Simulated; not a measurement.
C6H20N4Si at 2 levels of theory: results, times and hardware

C6H20N4Si has 31 atoms, and is taken here with a charge of +1 and with spin multiplicity 2. A run at the PBE0-D4/def2-mTZVPP level (337 basis functions) needed 4.9 s, on one NVIDIA H100 GPU and 11 threads of an AMD EPYC 7R13 (Zen 3). Every run below took under a minute.

Neighbour distances: Si–N 1.72 to 1.73 Å, C–N 1.44 Å, N–H 1.01 Å, C–H 1.09 to 1.10 Å. Single points, computed with an electronic-structure code. Settings: unrestricted.

Method   Basis                        Energy (hartree)  Wall time  Hardware
BHLYP    def2-SVP (258 functions)     −748.26800        12 s       11 threads, AMD EPYC 7R13 (Zen 3)
PBE0-D4  def2-mTZVPP (337 functions)  −748.51097        4.9 s      1 × NVIDIA H100 + 11 threads, AMD EPYC 7R13 (Zen 3)

No cost ratio is given, since the runs differ in hardware and settings.

The PBE0-D4/def2-mTZVPP run was launched with:
    dft run in.yaml --threads 11 --pin off --events-out ev --progress --plain --max-ram 120832MiB --backend cuda --devices 0, --max-vram 75GiB

Each time is the wall time of a single run on a shared host, where other jobs can slow it. The times of the program are those of a development build of December 2026. Unless noted, its times include a search for a lower state from other starts. Results belong to these settings; their convergence is not shown here.
